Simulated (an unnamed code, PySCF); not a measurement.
# What r²SCAN and CCSD(T) cost for C2H5N3Si

C2H5N3Si (SMILES [SiH3]n1nccn1) has 11 atoms, and is taken here as neutral and with spin multiplicity 1. A run at the CCSD(T)/def2-SVP level (113 basis functions) took 11 s in the unnamed code, on 2 threads of an Arm Neoverse V2.

Neighbour distances include: Si–N 1.80 Å, N–N 1.34 Å, C–N 1.33 Å, C–C 1.41 Å. Single points, computed with the unnamed code. Each run used 2 threads of an Arm Neoverse V2.

| Method | Basis | Energy (hartree) | Correlation energy (hartree) | Wall time | Notes |
| --- | --- | --- | --- | --- | --- |
| MP2 | def2-TZVPP (267 functions) | −532.04312 | −1.04763 | 6.9 s | 10 frozen orbitals |
| CCSD(T) | def2-SVP (113 functions) | −531.53718 | −0.92369 | 11 s | 10 frozen orbitals |

No cost ratio is given, since the runs differ in settings.

Another geometry was used too. Neighbour distances include: Si–N 1.76 Å, N–N 1.32 Å, C–N 1.32 Å, C–C 1.40 Å. NMR calculation with field gradients, computed with PySCF 2.14.0 (with in-house routines). Settings: pcSseg-1 (134 functions); density fitting; PBE0. Result: mean C shielding 45.2 ppm, mean H shielding 25.35 ppm, HOMO–LUMO gap 7.58 eV.

Neighbour distances include: Si–N 1.76 Å, N–N 1.32 Å, C–N 1.32 Å, C–C 1.40 Å. Single point, run with the unnamed code. Settings: def2-SVP (113 functions); no search from other starts. r²SCAN-D4 took 1.7 s on 2 threads of an Arm Neoverse V2. Result: energy −532.50841 hartree.

The CCSD(T)/def2-SVP run was launched with `dft run input.yaml --threads 2 --pin off --max-ram 4350MiB --events-out events.jsonl --progress --plain --runs-dir runs`.

Times are wall-clock times, each measured once on a host shared with other jobs, which makes it rough. The times of the unnamed code are those of a development build of December 2026. Unless noted, its times include a search for a lower state from other starts. The results hold for the settings shown, and need not be converged.
